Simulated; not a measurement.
# C4H8OS at 2 levels of theory: results, times and hardware

C4H8OS (SMILES CC1CC(S)O1) has 14 atoms, and is taken here as neutral and with spin multiplicity 3, which need not be its ground state. A run at the PBE0/def2-SVPD level (194 basis functions) finished in 22 s, on 2 threads of an Arm Neoverse V2. Every run below took under a minute.

Neighbour distances include: C–S 1.84 Å, C–O 1.42 to 1.45 Å, C–C 1.51 to 1.55 Å, S–H 1.35 Å. Single point, run with an electronic-structure code. Settings: def2-SVPD (194 functions); unrestricted. PBE0 took 22 s on 2 threads of an Arm Neoverse V2. Result: energy −629.75017 hartree.

Another geometry was used too. Neighbour distances include: C–S 1.84 Å, C–O 1.41 to 1.44 Å, C–C 1.52 to 1.54 Å, S–H 1.33 Å. Single point, computed with an electronic-structure code. Settings: def2-SVP (128 functions); unrestricted; no search from other starts. r²SCAN-D4 took 6.6 s on 2 threads of an Arm Neoverse V2. Result: energy −629.96165 hartree.

The PBE0/def2-SVPD run was launched with `dft run input.yaml --threads 2 --pin off --max-ram 5220MiB --events-out events.jsonl --progress --plain --runs-dir runs`.

Each time is the wall time of a single run on a shared host, where other jobs can slow it. The program was a development build of December 2026, and later builds may differ in speed. Unless noted, its times include a search for a lower state from other starts. Results belong to these settings; their convergence is not shown here.
